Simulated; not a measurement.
# C2HF2: results and run times by method

C2HF2 has 5 atoms, and is taken here with a charge of +1 and with spin multiplicity 1. A run at the r²SCAN-D4/def2-SVP level (61 basis functions) needed 1.6 s, on 2 threads of an Arm Neoverse N1. Every run below took under ten seconds.

Neighbour distances: C–F 1.26 to 1.50 Å, F–H 0.98 Å. Single points, computed with an electronic-structure code. Each run used 2 threads of an Arm Neoverse N1.
- r²SCAN-D4 (def2-SVP, 61 functions; no search from other starts): 1.6 s; energy −275.27541 hartree
- HF (STO-3G, 21 functions): 0.10 s; energy −270.69846 hartree

No cost ratio is given, since the runs differ in settings.

The r²SCAN-D4/def2-SVP run was launched with `dft run input.yaml --threads 2 --pin off --max-ram 4350MiB --events-out events.jsonl --progress --plain --runs-dir runs`.

Each time is the wall time of a single run on a shared host, where other jobs can slow it. The times of the program are those of a development build of December 2026. Unless noted, its times include a search for a lower state from other starts. The results hold for the settings shown, and need not be converged.
